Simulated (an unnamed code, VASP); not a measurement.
# The cost of calculations on Cs3KSe2

The system is a crystal of composition Cs3KSe2. A relaxation of cell and atoms at the r²SCAN+rVV10 level (6 atoms, 6×6×2 k mesh) took 2.3 min in the unnamed code, on 2 threads of an Arm Neoverse V2.

Starting cell: 6 atoms, space group P4/mmm, edges of 4.818, 4.818 and 11.805 Å, angles of 90°, 45.67 Å³ per atom. Relaxation of cell and atoms, computed with the unnamed code. Settings: plane waves to 500 eV with PAW; a 6×6×2 k mesh; no spin polarisation. r²SCAN+rVV10 took 2.3 min on 2 threads of an Arm Neoverse V2. Result: relaxed volume 45.15 Å³/atom, gap 0.32 eV.

The cell is the same as at the start above. Single point with forces and stress, run with VASP 6.6.1. Settings: plane waves to 500 eV with PAW (Cs_sv, K_sv, Se); a 6×6×2 k mesh; no spin polarisation; PBEsol. Result: gap 0.03 eV, pressure 0.1 GPa, largest force 0.018 eV/Å.

The r²SCAN+rVV10 run was launched with `dft run input.yaml --threads 2 --pin off --max-ram 2211MiB --backend cpu --events-out ev --progress --plain --runs-dir out`.

Times are wall-clock times, each measured once on a host shared with other jobs, which makes it rough. The unnamed code was a development build of December 2026, and later builds may differ in speed. Gaps are read on the k mesh, which can miss the band edges. Results belong to these settings; their convergence is not shown here.
